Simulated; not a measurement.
# CH6BeSeSi: results and run times by method

CH6BeSeSi (SMILES [BeH][Se][SiH2]C) has 10 atoms, and is taken here as neutral and with spin multiplicity 1. A run at the CCSD(T)/def2-SVP level (103 basis functions) needed 8.1 s, on 2 threads of an Arm Neoverse V1. Every run below took under ten seconds.

Neighbour distances include: Si–Se 2.30 Å, Be–Se 2.03 Å, Si–C 1.87 Å, Si–H 1.49 to 1.51 Å. Single points, run with an electronic-structure code. Each run used 2 threads of an Arm Neoverse V1.

| Method | Basis | Energy (hartree) | Correlation energy (hartree) | HOMO–LUMO gap (eV) | Dipole (D) | Wall time | Notes |
| --- | --- | --- | --- | --- | --- | --- | --- |
| PBE0 | def2-TZVPD (213 functions) | −2747.10950 | – | 6.60 | 1.73 | 8.1 s | also forces |
| MP2 | def2-TZVPP (224 functions) | −2745.52240 | −0.64958 | – | – | 5.1 s | 15 frozen orbitals |
| CCSD(T) | def2-SVP (103 functions) | −2744.98152 | −0.57265 | – | – | 8.1 s | 15 frozen orbitals |

No ratio to PBE0/def2-TZVPD is drawn for MP2/def2-TZVPP or CCSD(T)/def2-SVP, since the runs differ in settings.

Another geometry was used too. Neighbour distances include: Si–Se 2.32 Å, Be–Se 1.98 Å, Si–C 1.90 Å, Si–H 1.46 Å. Single point, run with an electronic-structure code. Settings: def2-SVP (103 functions); no search from other starts. r²SCAN-D4 took 2.0 s on 2 threads of an Arm Neoverse V1. Result: energy −2747.05490 hartree.

The CCSD(T)/def2-SVP run was launched with `dft run input.yaml --threads 2 --pin off --max-ram 4350MiB --events-out events.jsonl --progress --plain --runs-dir runs`.

Times are wall-clock times, each measured once on a shared host, where other jobs can slow it. The program was a development build of December 2026, and later builds may differ in speed. Unless noted, its times include a search for a lower state from other starts. Results belong to these settings; their convergence is not shown here.
